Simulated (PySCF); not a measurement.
# AgClF at 5 levels of theory: results, times and hardware

AgClF has 3 atoms, and is taken here with a charge of +1 and with spin multiplicity 1. A run at the PBE0-D3(BJ)/def2-SVPD level (84 basis functions) needed 2.0 s in PySCF, on 1 thread of an Intel Xeon Platinum 8259CL (Cascade Lake).

Neighbour distances: Ag–F 2.32 Å, Cl–F 1.68 Å. Single points, computed with PySCF 2.14.0 (with in-house routines). Settings: density fitting; core potential. Each one ran with 1 thread of an Intel Xeon Platinum 8259CL (Cascade Lake).

| Method | Basis | Energy (hartree) | HOMO–LUMO gap (eV) | Wall time |
| --- | --- | --- | --- | --- |
| LDA | def2-TZVP (108 functions) | −704.33872 | 1.85 | 5.6 s |
| PBE-D3(BJ) | def2-TZVP (108 functions) | −706.45254 | 2.02 | 6.7 s |
| r²SCAN-D3(BJ) | def2-TZVP (108 functions) | −706.69106 | 2.69 | 8.2 s |
| B97-2 | def2-TZVP (108 functions) | −706.90716 | 4.55 | 2.9 s |
| PBE0-D3(BJ) | def2-SVPD (84 functions) | −706.16296 | 4.96 | 2.0 s |

No ratio to PBE-D3(BJ)/def2-TZVP is drawn for r²SCAN-D3(BJ)/def2-TZVP, B97-2/def2-TZVP or PBE0-D3(BJ)/def2-SVPD, because of different settings or a very short run.

Each time is the wall time of a single run on a shared host, where other jobs can slow it. Results belong to these settings; their convergence is not shown here.
